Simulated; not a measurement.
# What PBE0 and CCSD(T) cost for GaBSiH3Cl

GaBSiH3Cl (SMILES ClB[SiH2][Ga]) has 7 atoms, and is taken here as neutral and with spin multiplicity 1. A run at the CCSD(T)/def2-SVP level (97 basis functions) finished in 11 s, on 1 thread of an Intel Xeon Platinum 8259CL (Cascade Lake). Every run below took under a minute.

Neighbour distances include: Ga–Si 2.72 Å, B–Cl 1.83 Å, B–Si 1.92 Å, Si–H 1.49 Å. Single points, run with an electronic-structure code. Hardware for each run: 1 thread of an Intel Xeon Platinum 8259CL (Cascade Lake).

| Method | Basis | Energy (hartree) | Correlation energy (hartree) | HOMO–LUMO gap (eV) | Dipole (D) | Wall time | Notes |
| --- | --- | --- | --- | --- | --- | --- | --- |
| PBE0 | def2-TZVPD (207 functions) | −2700.67275 | – | 3.43 | 2.00 | 16 s | also forces |
| MP2 | def2-TZVPP (205 functions) | −2698.75927 | −0.62184 | – | – | 12 s | 20 frozen orbitals |
| CCSD(T) | def2-SVP (97 functions) | −2698.17667 | −0.57278 | – | – | 11 s | 20 frozen orbitals |

No ratio to PBE0/def2-TZVPD is drawn for MP2/def2-TZVPP or CCSD(T)/def2-SVP, since the runs differ in settings.

The CCSD(T)/def2-SVP run was launched with `dft run input.yaml --threads 1 --pin off --max-ram 2610MiB --events-out events.jsonl --progress --plain --runs-dir runs`.

Times are wall-clock times, each measured once on a shared host, where other jobs can slow it. The program was a development build of December 2026, and later builds may differ in speed. Unless noted, its times include a search for a lower state from other starts. The results hold for the settings shown, and need not be converged.
